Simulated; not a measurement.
# Timings for C6H19AlGeO: PBE, CCSD(T) and more

C6H19AlGeO has 28 atoms, and is taken here as neutral and with spin multiplicity 1. A run at the CCSD(T)/def2-TZVPP level finished in 2.7 min, on one NVIDIA H100 GPU and 4 threads of an AMD EPYC 7R13 (Zen 3).

Neighbour distances include: Ge–O 1.83 Å, Al–O 2.00 Å, Al–C 1.98 to 2.00 Å, C–C 1.53 Å. Single points, run with an electronic-structure code. Settings: def2-TZVPP. Each run used one NVIDIA H100 GPU and 4 threads of an AMD EPYC 7R13 (Zen 3).

| Method | Energy (hartree) | Dipole (D) | Wall time | Notes |
| --- | --- | --- | --- | --- |
| PBE-D4 | −2634.03322 | 4.19 | 3.4 s | also forces |
| r²SCAN-D4 | −2634.68392 | 4.31 | 3.7 s | also forces |
| B3LYP-D4 | −2635.03173 | 4.38 | 5.3 s | also forces |
| PBE0-D4 | −2634.16292 | 4.35 | 3.7 s | also forces |
| ωB97M-V | −2634.59027 | 4.44 | 7.2 s | also forces |
| B2PLYP | −2634.12778 | – | 5.2 s |  |
| MP2 | −2632.25448 | – | 4.2 s |  |
| CCSD(T) | −2632.41690 | – | 2.7 min |  |

No ratio to PBE-D4 is drawn for the higher levels, because of different settings or a GPU on a shared host.

Each time is the wall time of a single run on a shared host, where other jobs can slow it. Other jobs may have used the GPU too. The program was a development build of December 2026, and later builds may differ in speed. Unless noted, its times include a search for a lower state from other starts. The results hold for the settings shown, and need not be converged.
